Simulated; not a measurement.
# How long does PBE0 take for AlGeNHCl?

AlGeNHCl (SMILES [Cl][AlH][N+]#[Ge-]) has 5 atoms, and is taken here as neutral and with spin multiplicity 3, which need not be its ground state. A run at the PBE0/def2-TZVPD level (189 basis functions) finished in 51 s, on 2 threads of an Arm Neoverse V1. Every run below took under a minute.

Neighbour distances: Ge–N 1.67 Å, Al–Cl 2.11 Å, Al–N 1.78 Å, Al–H 1.57 Å. Single point, run with an electronic-structure code. Settings: def2-TZVPD (189 functions); unrestricted. PBE0 took 51 s on 2 threads of an Arm Neoverse V1. Result: energy −2834.40679 hartree.

Another geometry was used too. Neighbour distances: Ge–N 1.66 Å, Al–Cl 2.02 Å, Al–N 1.79 Å, Al–H 1.53 Å. Single point, computed with an electronic-structure code. Settings: def2-SVP (87 functions); unrestricted; no search from other starts. r²SCAN-D4 took 14 s on 2 threads of an Arm Neoverse V1. Result: energy −2834.33444 hartree.

The PBE0/def2-TZVPD run was launched with `dft run input.yaml --threads 2 --pin off --max-ram 4350MiB --events-out events.jsonl --progress --plain --runs-dir runs`.

Times are wall-clock times, each measured once on a host shared with other jobs, which makes it rough. The program was a development build of December 2026, and later builds may differ in speed. Unless noted, its times include a search for a lower state from other starts. The results hold for the settings shown, and need not be converged.
